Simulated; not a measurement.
# How long does RPA@PBE take for Hf3?

Hf3 has 3 atoms, and is taken here as neutral and with spin multiplicity 1. A run at the RPA@PBE/def2-TZVP level (120 basis functions) took 6.0 s, on 4 threads of an Arm Neoverse V2, building on an earlier run.

Neighbour distances: Hf–Hf 2.70 Å. Single points, computed with an electronic-structure code. Settings: def2-TZVP (120 functions); core potential; started from an earlier run. Hardware for each run: 4 threads of an Arm Neoverse V2.

| Method | Energy (hartree) | Correlation energy (hartree) | HOMO–LUMO gap (eV) | Wall time | Notes |
| --- | --- | --- | --- | --- | --- |
| LDA | −143.47869 | – | 0.11 | 0.80 s | no search from other starts |
| PBE-D4 | −143.86982 | – | 0.21 | 1.8 s | no search from other starts; also forces |
| r²SCAN-D4 | −143.81859 | – | 0.50 | 4.0 s | no search from other starts |
| BHLYP-D4 | −143.41327 | – | 2.77 | 6.0 s | no search from other starts |
| PBE0-D4 | −143.72396 | – | 1.58 | 7.5 s |  |
| ωB97X-V | −143.60443 | – | 4.90 | 30 s | no search from other starts |
| B2PLYP | −143.46131 | – | – | 4.4 s | no frozen orbitals; no search from other starts |
| MP2 | −142.98981 | −0.94246 | – | 3.8 s | no frozen orbitals; no search from other starts |
| RPA@PBE | −143.30502 | −1.33628 | – | 6.0 s | no frozen orbitals; no search from other starts |

No ratio to PBE-D4 is drawn for the higher levels, since the runs differ in settings.

The RPA@PBE run was launched with `dft run in.yaml --threads 4 --pin off --events-out ev --progress --plain --max-ram 3916MiB`.

Times are wall-clock times, each measured once on a host shared with other jobs, which makes it rough. The times of the program are those of a development build of December 2026. Unless noted, its times include a search for a lower state from other starts. The results hold for the settings shown, and need not be converged.
